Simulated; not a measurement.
# Ca3Ti4O11: results and run times by method

The system is a slab of composition Ca3Ti4O11. A run at the HSE06 level (18 atoms, 6×6×1 k mesh) took 2.1 min, on 4 threads of an Intel Xeon 6975P-C (Granite Rapids). Every run below took under five minutes.

Cell: 18 atoms, edges of 3.841, 3.841 and 25.524 Å, angles of 90°. Single points with fields on a grid, computed with an electronic-structure code. Settings: plane waves to 420 eV with PAW (an earlier set); no spin polarisation. Each one ran with 4 threads of an Intel Xeon 6975P-C (Granite Rapids).

| Method | k mesh | Gap (eV) | Largest force (eV/Å) | Wall time | Notes |
| --- | --- | --- | --- | --- | --- |
| PBEsol | 12×12×1 | 1.58 | 0.005 | 28 s | also forces |
| HSE06 | 6×6×1 | 3.14 | – | 2.1 min |  |

No cost ratio is given, since the runs differ in settings.

The HSE06 run was launched with `dft run input.yaml --threads 4 --pin off --max-ram 12288MiB --backend cpu --events-out ev --progress --plain --runs-dir out`.

Each time is the wall time of a single run on a shared host, where other jobs can slow it. The program was a development build of December 2026, and later builds may differ in speed. Gaps lie between the cell's highest filled and lowest empty level on the k mesh. The results hold for the settings shown, and need not be converged.
